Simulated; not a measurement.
# How long does HSE06 take for HCl?

HCl has 2 atoms, and is taken here with a charge of +2 and with spin multiplicity 1. A run at the HSE06/aug-pcseg-2 level (73 basis functions) needed 4.9 s, on 2 threads of an AMD EPYC 7R13 (Zen 3).

Neighbour distances: Cl–H 1.32 Å. Single points, run with an electronic-structure code. Each one ran with 2 threads of an AMD EPYC 7R13 (Zen 3).
- SVWN5 (6-31G, 15 functions; also forces): 0.57 s; energy −457.84476 hartree
- BHLYP-D4 (def2-TZVPD, 55 functions): 0.35 s; energy −459.42942 hartree
- HSE06 (aug-pcseg-2, 73 functions): 4.9 s; energy −459.26815 hartree

No ratio to SVWN5/6-31G is drawn for BHLYP-D4/def2-TZVPD or HSE06/aug-pcseg-2, since the runs differ in settings. A busy host probably lengthened the run of HSE06/aug-pcseg-2.

The HSE06/aug-pcseg-2 run was launched with `dft run in.yaml --threads 2 --pin off --events-out ev --progress --plain --max-ram 32768MiB --backend cpu`.

Each time is the wall time of a single run on a host shared with other jobs, which makes it rough. The times of the program are those of a development build of December 2026. Unless noted, its times include a search for a lower state from other starts. Results belong to these settings; their convergence is not shown here.
